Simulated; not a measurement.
# C3H7FMg: results and run times by method

C3H7FMg (SMILES C[CH](C)[Mg][F]) has 12 atoms, and is taken here as neutral and with spin multiplicity 3, which need not be its ground state. A run at the PBE0/def2-TZVPD level (249 basis functions) needed 14 s, on 2 threads of an Arm Neoverse V1. Every run below took under a minute.

Neighbour distances: Mg–F 1.77 Å, Mg–C 2.11 Å, C–C 1.53 Å, C–H 1.10 to 1.11 Å. Single point, run with an electronic-structure code. Settings: def2-TZVPD (249 functions); unrestricted. PBE0 took 14 s on 2 threads of an Arm Neoverse V1. Result: energy −418.10798 hartree.

Another geometry was used too. Neighbour distances: Mg–F 1.73 Å, Mg–C 2.10 Å, C–C 1.51 Å, C–H 1.09 Å. Single point, run with an electronic-structure code. Settings: def2-SVP (109 functions); unrestricted; no search from other starts. r²SCAN-D4 took 4.2 s on 2 threads of an Arm Neoverse V1. Result: energy −418.02468 hartree.

The PBE0/def2-TZVPD run was launched with `dft run input.yaml --threads 2 --pin off --max-ram 5220MiB --events-out events.jsonl --progress --plain --runs-dir runs`.

Each time is the wall time of a single run on a shared host, where other jobs can slow it. The program was a development build of December 2026, and later builds may differ in speed. Unless noted, its times include a search for a lower state from other starts. Results belong to these settings; their convergence is not shown here.
